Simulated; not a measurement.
# CH4AlFOSi: results and run times by method

CH4AlFOSi (SMILES [F][Al]1[O]C[SiH2]1) has 9 atoms, and is taken here as neutral and with spin multiplicity 1. A run at the CCSD(T)/def2-TZVPP level (233 basis functions) needed 22 s, on 4 threads of an Intel Xeon 6975P-C (Granite Rapids).

Neighbour distances include: Al–Si 2.39 Å, Al–F 1.64 Å, Al–O 1.72 Å, Si–C 1.93 Å. Single points, computed with an electronic-structure code. Each one ran with 4 threads of an Intel Xeon 6975P-C (Granite Rapids).

| Method | Basis | Energy (hartree) | Correlation energy (hartree) | HOMO–LUMO gap (eV) | Dipole (D) | Wall time | Notes |
| --- | --- | --- | --- | --- | --- | --- | --- |
| LDA | def2-TZVPP (233 functions) | −743.95458 | – | 4.54 | – | 0.65 s |  |
| revPBE-D4 | def2-TZVPP (233 functions) | −747.53905 | – | 4.60 | – | 0.95 s |  |
| B97M-V | def2-TZVPP (233 functions) | −747.51393 | – | 4.95 | – | 3.4 s |  |
| r²SCAN-D4 | def2-TZVPP (233 functions) | −747.55354 | – | 5.04 | 1.95 | 2.0 s | also forces |
| CAM-B3LYP-D4 | def2-TZVPP (233 functions) | −747.65525 | – | 8.79 | – | 1.5 s |  |
| HSE06-D4 | def2-TZVPP (233 functions) | −747.22841 | – | 5.73 | – | 1.5 s |  |
| PBE0-D4 | def2-TZVPP (233 functions) | −747.25107 | – | 6.50 | – | 1.4 s |  |
| PBE-QIDH | def2-TZVPP (233 functions) | −747.04393 | – | – | – | 2.4 s | 13 frozen orbitals |
| MP2 | def2-QZVPP (431 functions) | −746.49207 | −0.91597 | – | – | 9.0 s | 13 frozen orbitals |
| RPA@PBE | def2-TZVPP (233 functions) | −746.84750 | −1.36569 | – | – | 2.5 s | 13 frozen orbitals |
| CCSD(T) | def2-TZVPP (233 functions) | −746.45951 | −0.90966 | – | – | 22 s | 13 frozen orbitals |

On like hardware and at like settings, PBE-QIDH/def2-TZVPP took about 0.70 times as long as B97M-V/def2-TZVPP, RPA@PBE/def2-TZVPP about 0.73 times and CCSD(T)/def2-TZVPP about 6.6 times. A ratio under one can come from fewer iterations or a quieter host. No ratio to B97M-V/def2-TZVPP is drawn for MP2/def2-QZVPP, since the runs differ in settings.

The CCSD(T)/def2-TZVPP run was launched with `dft run in.yaml --threads 4 --pin off --events-out ev --progress --plain --max-ram 10444MiB`.

Times are wall-clock times, each measured once on a shared host, where other jobs can slow it. The program was a development build of December 2026, and later builds may differ in speed. Unless noted, its times include a search for a lower state from other starts. The results hold for the settings shown, and need not be converged.
